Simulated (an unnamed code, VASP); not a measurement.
# Mg2CdS3 at 2 levels of theory: results, times and hardware

The system is a crystal of composition Mg2CdS3. A relaxation of cell and atoms at the r²SCAN+rVV10 level (6 atoms, 6×6×6 k mesh) finished in 85 min in VASP, with 1 MPI rank on a virtual AMD Turin.

Starting cell: 6 atoms, space group Immm, edges of 6.448, 6.448 and 3.726 Å, angles of 106.8°, 106.8° and 48.2°, 18.26 Å³ per atom. Relaxation of cell and atoms, computed with VASP 6.6.1. Settings: plane waves to 600 eV with PAW (Cd, Mg, S); a 6×6×6 k mesh; no spin polarisation. r²SCAN+rVV10 took 85 min with 1 MPI rank on a virtual AMD Turin. Result: relaxed volume 18.41 Å³/atom, gap 2.01 eV.

The time of r²SCAN+rVV10 includes a first step with PBE, which took 3.0 min. A busy host probably lengthened the run of r²SCAN+rVV10.

Starting cell: 6 atoms, edges of 6.432, 6.399 and 3.739 Å, angles of 108.2°, 108.3° and 48.4°, 18.00 Å³ per atom. Relaxation of cell and atoms, run with the unnamed code. Settings: plane waves to 420 eV with PAW; a 6×6×6 k mesh; no spin polarisation; PBEsol. Result: relaxed volume 18.26 Å³/atom, gap 1.43 eV.

Each step of the r²SCAN+rVV10 run was launched with `mpirun -np 1 vasp_std > vasp.out`.

Times are wall-clock times, each measured once on a shared host, where other jobs can slow it. Gaps are read on the k mesh, which can miss the band edges. Results belong to these settings; their convergence is not shown here.
